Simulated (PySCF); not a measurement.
# Timings for C6H4F3O: OLYP and PBE0

C6H4F3O (SMILES Fc1[cH+]c1C=COC(F)F) has 14 atoms, and is taken here with a charge of +1 and with spin multiplicity 1. An NMR calculation at the PBE0/pcSseg-1 level (190 basis functions) needed 34 s in PySCF, on 1 thread of an Arm Neoverse V1. Every run below took under a minute.

Neighbour distances: C–F 1.27 to 1.33 Å, C–O 1.31 to 1.40 Å, C–C 1.35 to 1.42 Å, C–H 1.07 to 1.10 Å. NMR calculations with field gradients, computed with PySCF 2.14.0 (with in-house routines). Settings: pcSseg-1 (190 functions); density fitting. Hardware for each run: 1 thread of an Arm Neoverse V1.
- OLYP (also a triplet excitation): 39 s; mean C shielding 41.6 ppm, mean H shielding 23.92 ppm, HOMO–LUMO gap 3.68 eV
- PBE0 (also fields on a grid): 34 s; mean C shielding 39.0 ppm, mean H shielding 23.81 ppm, HOMO–LUMO gap 5.58 eV

No cost ratio is given, since the runs differ in settings.

Times are wall-clock times, each measured once on a host shared with other jobs, which makes it rough. Results belong to these settings; their convergence is not shown here.
